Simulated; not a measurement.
# What HF and r²SCAN cost for Si2HOCl

Si2HOCl (SMILES O=[Si]([SiH])Cl) has 5 atoms, and is taken here as neutral and with spin multiplicity 3, which need not be its ground state. A run at the r²SCAN-D4/def2-SVP level (73 basis functions) finished in 1.2 s, on 1 thread of an AMD EPYC 9R45 (Zen 5). Every run below took under ten seconds.

Neighbour distances: Si–Cl 2.04 Å, Si–Si 2.23 Å, Si–O 1.51 Å, Si–H 1.48 Å. Single points, computed with an electronic-structure code. Settings: unrestricted. Each run used 1 thread of an AMD EPYC 9R45 (Zen 5).

| Method | Basis | Energy (hartree) | Wall time | Notes |
| --- | --- | --- | --- | --- |
| r²SCAN-D4 | def2-SVP (73 functions) | −1114.47964 | 1.2 s | no search from other starts |
| HF | STO-3G (33 functions) | −1100.14152 | 0.38 s |  |

No cost ratio is given, since the runs differ in settings. ⟨S²⟩ of the unrestricted determinant reaches 2.46, against 2.00 for a pure spin state.

The r²SCAN-D4/def2-SVP run was launched with `dft run input.yaml --threads 1 --pin off --max-ram 2610MiB --events-out events.jsonl --progress --plain --runs-dir runs`.

Each time is the wall time of a single run on a host shared with other jobs, which makes it rough. The program was a development build of December 2026, and later builds may differ in speed. Unless noted, its times include a search for a lower state from other starts. The results hold for the settings shown, and need not be converged.
